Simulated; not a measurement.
Timings for C5H10BFO: HF and r²SCAN

C5H10BFO (SMILES CC(C)OBC=CF) has 18 atoms, and is taken here as neutral and with spin multiplicity 1. A run at the r²SCAN-D4/def2-SVP level (162 basis functions) finished in 1.9 s, on 4 threads of an Arm Neoverse V2. Every run below took under ten seconds.

Neighbour distances include: C–F 1.34 Å, C–O 1.41 Å, B–O 1.33 Å, C–C 1.32 to 1.53 Å. Single points, computed with an electronic-structure code. Each one ran with 4 threads of an Arm Neoverse V2.

Method     Basis                     Energy (hartree)  Wall time  Notes
r²SCAN-D4  def2-SVP (162 functions)  −395.97640        1.9 s      no search from other starts
HF         STO-3G (50 functions)     −389.14669        0.18 s

No ratio is drawn from the two times, since the runs differ in settings.

The r²SCAN-D4/def2-SVP run was launched with:
    dft run input.yaml --threads 4 --pin off --max-ram 7830MiB --events-out events.jsonl --progress --plain --runs-dir runs

Times are wall-clock times, each measured once on a host shared with other jobs, which makes it rough. The program was a development build of December 2026, and later builds may differ in speed. Unless noted, its times include a search for a lower state from other starts. The results hold for the settings shown, and need not be converged.
